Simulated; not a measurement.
# How long does CCSDT(Q) take for BGeHF?

BGeHF has 4 atoms, and is taken here as neutral and with spin multiplicity 6, which need not be its ground state. A run at the CCSDT(Q)/cc-pVDZ level (60 basis functions) needed 86 s, on 1 thread of an Intel Xeon Platinum 8259CL (Cascade Lake).

Neighbour distances: B–Ge 2.04 Å, B–F 1.31 Å, Ge–H 1.54 Å. Single points, run with an electronic-structure code. Settings: cc-pVDZ (60 functions). Hardware for each run: 1 thread of an Intel Xeon Platinum 8259CL (Cascade Lake).

| Method | Energy (hartree) | Correlation energy (hartree) | Dipole (D) | Wall time | Notes |
| --- | --- | --- | --- | --- | --- |
| PBE | −2201.46888 | – | – | 7.0 s | unrestricted |
| r²SCAN | −2201.85911 | – | 3.17 | 7.5 s | unrestricted; also forces |
| HF | −2199.75240 | – | – | 1.6 s | unrestricted |
| B3LYP | −2201.95478 | – | – | 2.8 s | unrestricted |
| CAM-B3LYP | −2201.97973 | – | – | 3.4 s | unrestricted |
| ωB97X-V | −2201.65597 | – | – | 10 s | unrestricted |
| B2PLYP | −2201.38608 | – | – | 3.7 s | 16 frozen orbitals; unrestricted |
| RPA@PBE | −2200.20263 | −0.49672 | – | 11 s | 16 frozen orbitals; unrestricted |
| MRCISD+Q(13,11) | −2200.06180 | – | – | 26 s | frozen core; restricted open-shell |
| CCSD(T) | −2200.06606 | −0.31366 | – | 18 s | 16 frozen orbitals; unrestricted; also forces |
| CCSDT(Q) | −2200.06774 | −0.31533 | – | 86 s | 16 frozen orbitals; unrestricted |

No ratio to PBE is drawn for the higher levels, because of different settings or searches for a lower state. CCSDT(Q) lies 1.68 millihartree below CCSD(T).

The CCSDT(Q) run was launched with `dft run in.yaml --threads 1 --pin off --events-out ev --progress --plain --max-ram 2393MiB`.

Times are wall-clock times, each measured once on a host shared with other jobs, which makes it rough. The program was a development build of December 2026, and later builds may differ in speed. Unless noted, its times include a search for a lower state from other starts. The results hold for the settings shown, and need not be converged.
